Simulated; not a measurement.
# C12H24O18Sn6: results and run times by method

C12H24O18Sn6 has 60 atoms, and is taken here as neutral and with spin multiplicity 3, which need not be its ground state. A run at the B2GP-PLYP/STO-3G level (336 basis functions) needed 16 s, on one NVIDIA H100 GPU and 4 threads of an AMD EPYC 7R13 (Zen 3).

Neighbour distances include: Sn–Sn 3.26 Å, Sn–O 2.13 to 2.20 Å, C–O 1.27 Å, C–C 1.51 Å. Single points, run with an electronic-structure code. Settings: def2-SVP (696 functions); unrestricted; no search from other starts; density fitting; core potential. Each one ran with one NVIDIA H100 GPU and 4 threads of an AMD EPYC 7R13 (Zen 3).
- PBE-D4 (started from an earlier run): 24 s; energy −3108.76159 hartree
- PBE0-D4: 45 s; energy −3108.75703 hartree

No ratio is drawn from the two times, since the runs differ in settings.

Another geometry was used too. Neighbour distances include: Sn–Sn 3.15 to 3.28 Å, Sn–O 2.01 to 2.47 Å, C–O 1.12 to 1.51 Å, C–C 1.34 to 1.79 Å. No bond of normal length joins C12H23O18Sn6 and H, which come within 1.43 Å. The geometry need not be a minimum. Single point, computed with an electronic-structure code. Settings: STO-3G (336 functions); unrestricted; no search from other starts. B2GP-PLYP (138 frozen orbitals) took 16 s on one NVIDIA H100 GPU and 4 threads of an AMD EPYC 7R13 (Zen 3). Result: energy −37586.34812 hartree.

The B2GP-PLYP/STO-3G run was launched with `dft run in.yaml --threads 4 --pin off --events-out ev --progress --plain --max-ram 46080MiB --backend cuda --devices 0, --max-vram 37GiB`.

Times are wall-clock times, each measured once on a shared host, where other jobs can slow it. Other jobs may have used the GPU too. The program was a development build of December 2026, and later builds may differ in speed. Results belong to these settings; their convergence is not shown here.
